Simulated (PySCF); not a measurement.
# The cost of calculations on C5H9BF3P

C5H9BF3P (SMILES C#C[PH+](CCC)[B-](F)(F)F) has 19 atoms, and is taken here as neutral and with spin multiplicity 1. An NMR calculation at the B3LYP/pcSseg-1 level (222 basis functions) needed 46 s in PySCF, on 1 thread of an Arm Neoverse V2.

Neighbour distances include: C–P 1.75 to 1.83 Å, B–P 2.16 Å, B–F 1.35 to 1.36 Å, C–C 1.21 to 1.52 Å. NMR calculations, computed with PySCF 2.14.0 (with in-house routines). Settings: pcSseg-1 (222 functions); density fitting. Each run used 1 thread of an Arm Neoverse V2.
- B3LYP: 46 s; mean C shielding 130.5 ppm, mean H shielding 29.50 ppm, HOMO–LUMO gap 6.73 eV
- PBE0 (continuum solvent, tetrahydrofuran): 48 s; mean C shielding 135.9 ppm, mean H shielding 29.22 ppm, HOMO–LUMO gap 7.34 eV

No ratio is drawn from the two times, since the runs differ in settings.

Times are wall-clock times, each measured once on a host shared with other jobs, which makes it rough. The results hold for the settings shown, and need not be converged.
